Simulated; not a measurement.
# What PBE and r²SCAN cost for Ag3Al

The system is a crystal of composition Ag3Al. A relaxation of cell and atoms at the r²SCAN level (4 atoms, 12×12×12 k mesh) took 71 s, on 1 thread of an Arm Neoverse V2. Every run below took under five minutes.

Starting cell: 4 atoms, space group Pm-3m, edges of 4.048 Å, angles of 90°, 16.59 Å³ per atom. Relaxations of cell and atoms, run with an electronic-structure code. Settings: a 12×12×12 k mesh; no spin polarisation.
- PBE (plane waves to 420 eV with PAW): 53 s on 1 thread of an Arm Neoverse V1; relaxed volume 17.13 Å³/atom, no gap
- r²SCAN (plane waves to 500 eV with PAW): 71 s on 1 thread of an Arm Neoverse V2; relaxed volume 16.65 Å³/atom, no gap

No ratio is drawn from the two times, since the runs differ in hardware and settings.

The r²SCAN run was launched with `dft run input.yaml --threads 1 --pin off --max-ram 3072MiB --backend cpu --events-out ev --progress --plain --runs-dir out`.

Each time is the wall time of a single run on a host shared with other jobs, which makes it rough. The program was a development build of December 2026, and later builds may differ in speed. The results hold for the settings shown, and need not be converged.
